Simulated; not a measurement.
What PBE and r²SCAN cost for Fe3AlC

The system is a crystal of composition Fe3AlC. A run at the r²SCAN level (5 atoms, 10×10×10 k mesh) took 62 s, on 2 threads of an Arm Neoverse V2.

Cell: 5 atoms, space group Pm-3m, edges of 3.790 Å, angles of 90°, 10.89 Å³ per atom. Single points with forces, run with an electronic-structure code. Settings: spin-polarised.

Method  Basis        k mesh    Gap (eV)  Pressure (GPa)  Net moment (μB)  Wall time  Hardware                    Notes
LDA     PAW, 500 eV  10×10×10  none      –               3.00             7.9 s      2 threads, Arm Neoverse V2  started from an earlier run; also DOS, populations and fields on a grid
PBE     PAW, 420 eV  7×7×7     none      −6.9            3.18             5.5 s      2 threads, Arm Neoverse V1  also stress
r²SCAN  PAW, 500 eV  10×10×10  none      −0.2            5.78             62 s       2 threads, Arm Neoverse V2  also stress, Bader charges, populations and fields on a grid

No ratio to PBE is drawn for r²SCAN, since the runs differ in hardware and settings.

The r²SCAN run was launched with:
    dft run input.yaml --threads 2 --pin off --max-ram 4096MiB --backend cpu --events-out ev --progress --plain --runs-dir out

Times are wall-clock times, each measured once on a shared host, where other jobs can slow it. The program was a development build of December 2026, and later builds may differ in speed. With spin, its times can include a search for a lower state. The results hold for the settings shown, and need not be converged.
